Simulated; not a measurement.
SnH3BrCl2 at 2 levels of theory: results, times and hardware

SnH3BrCl2 has 7 atoms, and is taken here as neutral and with spin multiplicity 1. A geometry optimisation at the PBE0/def2-SVP level (109 basis functions) needed 27 s, on 2 threads of an AMD EPYC 9R45 (Zen 5).

Neighbour distances at the start: Sn–Cl 2.34 to 2.40 Å, Sn–H 1.70 Å, Br–H 1.50 Å. No bond of normal length joins SnH2Cl2 and HBr, which come within 2.57 Å. Geometry optimisation, run with an electronic-structure code. Settings: def2-SVP (109 functions); core potential. PBE0 took 27 s on 2 threads of an AMD EPYC 9R45 (Zen 5). Result: energy −3709.52868 hartree, dipole 3.08 D.

Neighbour distances at the start: Sn–Cl 2.32 to 2.39 Å, Sn–H 1.68 to 1.69 Å, Br–H 1.50 Å. No bond of normal length joins SnH2Cl2 and HBr, which come within 2.58 Å. Geometry optimisation, computed with an electronic-structure code. Settings: def2-mTZVP (125 functions); core potential. HF took 23 s on 4 threads of an Arm Neoverse V2. Result: energy −3706.59726 hartree, dipole 3.31 D.

The PBE0/def2-SVP run was launched with:
    dft run input.yaml --threads 2 --pin off --max-ram 3072MiB --backend cpu --events-out ev --progress --plain --runs-dir out

Each time is the wall time of a single run on a shared host, where other jobs can slow it. The program was a development build of December 2026, and later builds may differ in speed. Unless noted, its times include a search for a lower state from other starts. Results belong to these settings; their convergence is not shown here.
